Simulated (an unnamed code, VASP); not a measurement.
# How long does r²SCAN take for InAl2N3?

The system is a crystal of composition InAl2N3. A relaxation of cell and atoms at the r²SCAN+rVV10 level (6 atoms, 8×8×4 k mesh) finished in 96 min in VASP, with 1 MPI rank on an AMD EPYC (Zen 5).

Starting cell: 6 atoms, space group Pm, edges of 2.879, 2.717 and 9.014 Å, angles of 90°, 93.7° and 90°, 11.73 Å³ per atom. Relaxation of cell and atoms, run with VASP 6.6.1. Settings: plane waves to 660 eV with PAW (Al, In_d, N); an 8×8×4 k mesh; no spin polarisation. r²SCAN+rVV10 took 96 min with 1 MPI rank on an AMD EPYC (Zen 5). Result: relaxed volume 11.71 Å³/atom, no gap.

The time of r²SCAN+rVV10 includes a first relaxation with PBE, which took 18 min.

Starting cell: 12 atoms, space group P1, edges of 2.907, 5.491 and 8.958 Å, angles of 90.8°, 94.8° and 88.3°, 11.87 Å³ per atom. Relaxation of cell and atoms, computed with the unnamed code. Settings: plane waves to 420 eV with PAW; a 6×4×2 k mesh; no spin polarisation; PBEsol. Result: relaxed volume 12.36 Å³/atom, gap 0.07 eV.

Each step of the r²SCAN+rVV10 run was launched with `mpirun -np 1 vasp_std > vasp.out`.

Times are wall-clock times, each measured once on a host shared with other jobs, which makes it rough. The unnamed code was a development build of December 2026. Gaps are read on the k mesh, which can miss the band edges. Results belong to these settings; their convergence is not shown here.
